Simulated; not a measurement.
# What PBE and PBE0 cost for C3H7Cl3OZr

C3H7Cl3OZr has 15 atoms, and is taken here with a charge of +1 and with spin multiplicity 2. A run at the PBE0-D4/def2-TZVP level (317 basis functions) took 54 s, on 4 threads of an Arm Neoverse V2. Every run below took under a minute.

Neighbour distances include: Zr–Cl 2.36 Å, Zr–O 1.88 Å, C–O 1.43 Å, C–C 1.53 Å. Single points, computed with an electronic-structure code. Settings: def2-TZVP (317 functions); unrestricted; no search from other starts; core potential. Each run used 4 threads of an Arm Neoverse V2.
- PBE-D4 (started from an earlier run): 33 s; energy −1620.71036 hartree
- BHLYP-D4 (started from an earlier run): 52 s; energy −1621.26732 hartree
- PBE0-D4: 54 s; energy −1620.78595 hartree

No ratio to PBE-D4 is drawn for BHLYP-D4 or PBE0-D4, because of different settings or a start from an earlier run.

The PBE0-D4 run was launched with `dft run in.yaml --threads 4 --pin off --events-out ev --progress --plain --max-ram 4787MiB`.

Each time is the wall time of a single run on a host shared with other jobs, which makes it rough. The times of the program are those of a development build of December 2026. Results belong to these settings; their convergence is not shown here.
